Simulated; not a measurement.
Hf2H6SO6: results and run times by method

Hf2H6SO6 has 15 atoms, and is taken here as neutral and with spin multiplicity 3, which need not be its ground state. A run at the PBE0-D4/def2-TZVP level (339 basis functions) took 12 s, on one NVIDIA H100 GPU and 2 threads of an AMD EPYC 7R13 (Zen 3). Every run below took under a minute.

Neighbour distances: Hf–Hf 3.44 Å, Hf–S 2.39 to 2.57 Å, Hf–O 1.93 to 2.33 Å, O–H 0.96 to 0.97 Å. Single points, computed with an electronic-structure code. Settings: def2-TZVP (339 functions); unrestricted; no search from other starts; core potential. Hardware for each run: one NVIDIA H100 GPU and 2 threads of an AMD EPYC 7R13 (Zen 3).

Method     Energy (hartree)  Wall time  Notes
PBE-D4     −949.19174        8.0 s      started from an earlier run
r²SCAN-D4  −949.59242        11 s       started from an earlier run
PBE0-D4    −949.13813        12 s

No ratio to PBE-D4 is drawn for r²SCAN-D4 or PBE0-D4, because of different settings or a start from an earlier run.

The PBE0-D4 run was launched with:
    dft run in.yaml --threads 2 --pin off --events-out ev --progress --plain --max-ram 32768MiB --backend cuda --devices 0, --max-vram 18GiB

Times are wall-clock times, each measured once on a shared host, where other jobs can slow it. Other jobs may have used the GPU too. The program was a development build of December 2026, and later builds may differ in speed. Results belong to these settings; their convergence is not shown here.
